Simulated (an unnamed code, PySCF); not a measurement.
# How long does PBE0 take for C5H9BO2?

C5H9BO2 (SMILES C=CCB1OCCO1) has 17 atoms, and is taken here as neutral and with spin multiplicity 1. A TDDFT calculation at the PBE0/def2-SVPD level (238 basis functions) needed 35 s in PySCF, on 1 thread of an Intel Xeon 6975P-C (Granite Rapids).

Neighbour distances include: C–O 1.41 Å, B–O 1.36 to 1.37 Å, C–C 1.32 to 1.55 Å, B–C 1.59 Å. Single points, computed with the unnamed code. Each one ran with 2 threads of an Intel Xeon at 2.7 GHz.

| Method | Basis | Energy (hartree) | Notes |
| --- | --- | --- | --- |
| r²SCAN-D4 | def2-SVP (157 functions) | −370.82898 | no search from other starts |
| HF | STO-3G (49 functions) | −364.43618 |  |

Neighbour distances include: C–O 1.41 Å, B–O 1.36 to 1.37 Å, C–C 1.32 to 1.55 Å, B–C 1.59 Å. TDDFT calculation with polarisability, computed with PySCF 2.14.0 (with in-house routines). Settings: def2-SVPD (238 functions); density fitting. PBE0 (6 singlets and 2 triplets) took 35 s on 1 thread of an Intel Xeon 6975P-C (Granite Rapids). Result: lowest singlet excitation 6.53 eV, HOMO–LUMO gap 7.45 eV.

The r²SCAN-D4/def2-SVP run was launched with `dft run input.yaml --threads 2 --pin off --max-ram 5220MiB --events-out events.jsonl --progress --plain --runs-dir runs`.

Each time is the wall time of a single run on a host shared with other jobs, which makes it rough. The unnamed code was a development build of December 2026. The results hold for the settings shown, and need not be converged.
